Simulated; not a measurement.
# The cost of calculations on C2H3B2F

C2H3B2F (SMILES FB=C1BC1) has 8 atoms, and is taken here as neutral and with spin multiplicity 1. A run at the r²SCAN-D4/def2-SVP level (85 basis functions) finished in 3.3 s, on 1 thread of an AMD EPYC 7R43 (Zen 3). Every run below took under ten seconds.

Neighbour distances include: B–F 1.29 Å, C–C 1.54 Å, B–C 1.37 to 1.53 Å, C–H 1.09 Å. Single points, computed with an electronic-structure code. Each one ran with 1 thread of an AMD EPYC 7R43 (Zen 3).
- r²SCAN-D4 (def2-SVP, 85 functions; no search from other starts): 3.3 s; energy −227.21301 hartree, HOMO–LUMO gap 4.07 eV
- HF (STO-3G, 28 functions): 0.26 s; energy −223.26102 hartree

No cost ratio is given, since the runs differ in settings.

The r²SCAN-D4/def2-SVP run was launched with `dft run input.yaml --threads 1 --pin off --max-ram 2610MiB --events-out events.jsonl --progress --plain --runs-dir runs`.

Times are wall-clock times, each measured once on a shared host, where other jobs can slow it. The program was a development build of December 2026, and later builds may differ in speed. Unless noted, its times include a search for a lower state from other starts. Results belong to these settings; their convergence is not shown here.
